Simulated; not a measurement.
What HF and r²SCAN cost for CH6GeISi

CH6GeISi has 10 atoms, and is taken here with a charge of +1 and with spin multiplicity 1. A run at the r²SCAN-D4/def2-SVP level (120 basis functions) finished in 2.6 s, on 2 threads of an Intel Xeon at 2.7 GHz. Every run below took under ten seconds.

Neighbour distances include: Ge–I 2.88 Å, Ge–C 1.96 Å, Si–C 1.96 Å, I–H 1.59 Å. Single points, run with an electronic-structure code. Each one ran with 2 threads of an Intel Xeon at 2.7 GHz.

Method     Basis                     Energy (hartree)  Wall time  Notes
r²SCAN-D4  def2-SVP (120 functions)  −2705.29330       2.6 s      no search from other starts; core potential
HF         STO-3G (65 functions)     −9228.75679       1.2 s

No ratio is drawn from the two times, since the runs differ in settings.

The r²SCAN-D4/def2-SVP run was launched with:
    dft run input.yaml --threads 2 --pin off --max-ram 4350MiB --events-out events.jsonl --progress --plain --runs-dir runs

Times are wall-clock times, each measured once on a shared host, where other jobs can slow it. The times of the program are those of a development build of December 2026. Unless noted, its times include a search for a lower state from other starts. The results hold for the settings shown, and need not be converged.
